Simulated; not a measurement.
# SnHF2 at 7 levels of theory: results, times and hardware

SnHF2 has 4 atoms, and is taken here as neutral and with spin multiplicity 2. A run at the MP2/def2-TZVPP level (126 basis functions) took 2.4 s, on 1 thread of an Intel Xeon 6975P-C (Granite Rapids). Every run below took under ten seconds.

Neighbour distances: Sn–F 1.95 Å, Sn–H 1.76 Å. Single points, run with an electronic-structure code. Settings: def2-TZVPP (126 functions); unrestricted; core potential. Hardware for each run: 1 thread of an Intel Xeon 6975P-C (Granite Rapids).

| Method | Energy (hartree) | Correlation energy (hartree) | Wall time | Notes |
| --- | --- | --- | --- | --- |
| PBE | −414.52108 | – | 1.9 s |  |
| r²SCAN | −414.71101 | – | 3.3 s |  |
| HF | −412.93507 | – | 1.3 s |  |
| B3LYP | −414.78456 | – | 2.5 s |  |
| PBE0-D4 | −414.52240 | – | 2.4 s |  |
| ωB97M-V | −414.60899 | – | 7.8 s |  |
| MP2 | −413.74127 | −0.80619 | 2.4 s | 6 frozen orbitals |

No ratio to PBE is drawn for the higher levels, because of different settings or searches for a lower state.

The MP2 run was launched with `dft run run.yaml --threads 1 --pin off --max-ram 3480MiB --events-out events.jsonl --progress --plain --runs-dir runs`.

Each time is the wall time of a single run on a host shared with other jobs, which makes it rough. The times of the program are those of a development build of December 2026. Unless noted, its times include a search for a lower state from other starts. The results hold for the settings shown, and need not be converged.
